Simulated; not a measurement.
# CH6NNaOSi: results and run times by method

CH6NNaOSi has 11 atoms, and is taken here as neutral and with spin multiplicity 1. A run at the r²SCAN-D4/def2-SVP level (105 basis functions) needed 2.4 s, on 2 threads of an Arm Neoverse V1. Every run below took under ten seconds.

Neighbour distances include: Na–Si 2.67 Å, Si–O 1.71 Å, Si–N 1.74 Å, Na–O 2.66 Å. Single points, computed with an electronic-structure code. Each one ran with 2 threads of an Arm Neoverse V1.

| Method | Basis | Energy (hartree) | Wall time | Notes |
| --- | --- | --- | --- | --- |
| r²SCAN-D4 | def2-SVP (105 functions) | −623.08179 | 2.4 s | no search from other starts |
| HF | STO-3G (39 functions) | −613.92387 | 0.16 s |  |

No ratio is drawn from the two times, since the runs differ in settings.

The r²SCAN-D4/def2-SVP run was launched with `dft run input.yaml --threads 2 --pin off --max-ram 4350MiB --events-out events.jsonl --progress --plain --runs-dir runs`.

Times are wall-clock times, each measured once on a shared host, where other jobs can slow it. The program was a development build of December 2026, and later builds may differ in speed. Unless noted, its times include a search for a lower state from other starts. Results belong to these settings; their convergence is not shown here.
